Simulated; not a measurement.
# Sr5Ca3F16 at 2 levels of theory: results, times and hardware

The system is a periodic cell of composition Sr5Ca3F16. A run at the r²SCAN level (96 atoms, 1×1×1 shifted k mesh) took 9.2 s, on one NVIDIA H100 GPU and 4 threads of an AMD EPYC 7R13 (Zen 3). Every run below took under ten seconds.

Cell: 96 atoms, space group P1, edges of 11.268 Å, angles of 90°, 14.90 Å³ per atom. Single point with forces, populations, fields on a grid and analysis of states, run with an electronic-structure code. Settings: plane waves to 500 eV with PAW; a 1×1×1 shifted k mesh; no spin polarisation; symmetry off. r²SCAN took 9.2 s on one NVIDIA H100 GPU and 4 threads of an AMD EPYC 7R13 (Zen 3). Result: gap 8.17 eV, largest force 0.039 eV/Å.

Starting cell: 96 atoms, space group P1, edges of 11.261 Å, angles of 90°, 14.88 Å³ per atom. Relaxation of the atoms and part of the cell, computed with an electronic-structure code. Further output: populations. Settings: plane waves to 420 eV with PAW; a 1×1×1 shifted k mesh; no spin polarisation; symmetry off. PBEsol took 8.7 s on one NVIDIA H100 GPU and 4 threads of an AMD EPYC 7R13 (Zen 3). Result: relaxed volume 14.90 Å³/atom, gap 7.39 eV.

The r²SCAN run was launched with `dft run in.yaml --threads 4 --pin off --max-ram 42750MiB --runs-dir r --events-out ev --progress --plain --backend cuda --devices 0, --max-vram 37GiB`.

Times are wall-clock times, each measured once on a shared host, where other jobs can slow it. Other jobs may have used the GPU too. The times of the program are those of a development build of December 2026. Gaps are read on the k mesh, which can miss the band edges. Results belong to these settings; their convergence is not shown here.
